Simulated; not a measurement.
# BH3OI at 6 levels of theory: results, times and hardware

BH3OI (SMILES [OH2+]BI) has 6 atoms, and is taken here with a charge of +1 and with spin multiplicity 1. A run at the CCSD(T)/def2-TZVPP level (154 basis functions) finished in 39 s, on 2 threads of an Arm Neoverse V1. Every run below took under a minute.

Neighbour distances: B–I 2.04 Å, B–O 1.46 Å, O–H 0.97 Å, B–H 1.18 Å. Single points, computed with an electronic-structure code. Settings: def2-TZVPP (154 functions); core potential. Each one ran with 2 threads of an Arm Neoverse V1.
- PBE-D4: 1.4 s; energy −399.24089 hartree
- r²SCAN-D4: 3.1 s; energy −399.43601 hartree
- B3LYP-D4: 2.0 s; energy −399.48117 hartree
- PBE0-D4: 2.1 s; energy −399.27359 hartree, HOMO–LUMO gap 5.95 eV
- ωB97M-V: 7.0 s; energy −399.31620 hartree
- CCSD(T) (6 frozen orbitals): 39 s; energy −398.61093 hartree, correlation energy −0.84213 hartree

At the same numerical settings on the same kind of machine, r²SCAN-D4 took about 2.2 times as long as PBE-D4, ωB97M-V about 5.0 times and CCSD(T) about 28 times.

The CCSD(T) run was launched with `dft run in.yaml --threads 2 --pin off --events-out ev --progress --plain --max-ram 4352MiB`.

Times are wall-clock times, each measured once on a host shared with other jobs, which makes it rough. The program was a development build of December 2026, and later builds may differ in speed. Unless noted, its times include a search for a lower state from other starts. Results belong to these settings; their convergence is not shown here.
